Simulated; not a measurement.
# What B3LYP5 and CAM-B3LYP cost for C2H7AlOSi

C2H7AlOSi has 12 atoms, and is taken here with a charge of −1 and with spin multiplicity 2. A run at the CAM-B3LYP/def2-TZVP level (209 basis functions) finished in 21 s, on 4 threads of an Intel Xeon 6975P-C (Granite Rapids). Every run below took under a minute.

Neighbour distances include: Al–Si 2.50 Å, Si–O 1.67 Å, Al–O 1.74 Å, Si–C 1.88 Å. Single points, run with an electronic-structure code. Settings: unrestricted. Each one ran with 4 threads of an Intel Xeon 6975P-C (Granite Rapids).
- B3LYP5 (STO-3G, 40 functions): 0.70 s; energy −678.91840 hartree
- CAM-B3LYP (def2-TZVP, 209 functions): 21 s; energy −687.64981 hartree

No ratio is drawn from the two times, since the runs differ in settings.

The CAM-B3LYP/def2-TZVP run was launched with `dft run in.yaml --threads 4 --pin off --events-out ev --progress --plain --max-ram 10444MiB`.

Each time is the wall time of a single run on a host shared with other jobs, which makes it rough. The program was a development build of December 2026, and later builds may differ in speed. Unless noted, its times include a search for a lower state from other starts. Results belong to these settings; their convergence is not shown here.
